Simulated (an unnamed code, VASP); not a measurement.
# Li2HgBr4 at 2 levels of theory: results, times and hardware

The system is a crystal of composition Li2HgBr4. A relaxation of cell and atoms at the r²SCAN+rVV10 level (7 atoms, 4×4×6 k mesh) finished in 40 s in the unnamed code, on 4 threads of an Arm Neoverse V2.

Starting cell: 7 atoms, space group Cmmm, edges of 6.769, 6.769 and 3.935 Å, angles of 90°, 90° and 110.4°, 24.14 Å³ per atom. Relaxation of cell and atoms, run with the unnamed code. Settings: plane waves to 500 eV with PAW; a 4×4×6 k mesh; no spin polarisation. r²SCAN+rVV10 took 40 s on 4 threads of an Arm Neoverse V2. Result: relaxed volume 24.29 Å³/atom, gap 2.13 eV.

The cell is the same as at the start above. Single point with forces and stress, computed with VASP 6.6.1. Settings: plane waves to 750 eV with PAW (Br, Hg, Li_sv); a 4×4×6 k mesh; no spin polarisation; PBEsol with 1 MPI rank on an Intel Xeon. Result: gap 1.69 eV, pressure 0.1 GPa, largest force 0.041 eV/Å.

The r²SCAN+rVV10 run was launched with `dft run input.yaml --threads 4 --pin off --max-ram 4608MiB --backend cpu --events-out ev --progress --plain --runs-dir out`.

Each time is the wall time of a single run on a shared host, where other jobs can slow it. The times of the unnamed code are those of a development build of December 2026. Gaps are read on the k mesh, which can miss the band edges. Results belong to these settings; their convergence is not shown here.
